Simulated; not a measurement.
# The cost of calculations on AgInO2

The system is a crystal of composition AgInO2. A run at the HSE06 level (4 atoms, 4×4×4 k mesh) finished in 33 s, on 4 threads of an Arm Neoverse N1. Every run below took under a minute.

Cell: 4 atoms, space group R3m, edges of 6.417 Å, angles of 31.8°, 16.27 Å³ per atom. Single points with forces and stress, computed with an electronic-structure code. Settings: plane waves to 420 eV with PAW; no spin polarisation. Each run used 4 threads of an Arm Neoverse N1.
- PBE (6×6×6 mesh): 2.8 s; no gap, pressure 3.9 GPa, largest force 0.381 eV/Å
- HSE06 (4×4×4 mesh; also fields on a grid): 33 s; no gap, pressure 0.4 GPa, largest force 0.472 eV/Å

No cost ratio is given, since the runs differ in settings.

The HSE06 run was launched with `dft run input.yaml --threads 4 --pin off --max-ram 3686MiB --backend cpu --events-out ev --progress --plain --runs-dir out`.

Each time is the wall time of a single run on a host shared with other jobs, which makes it rough. The times of the program are those of a development build of December 2026. The 4×4×4 mesh is coarse, and a denser one would cost more. Results belong to these settings; their convergence is not shown here.
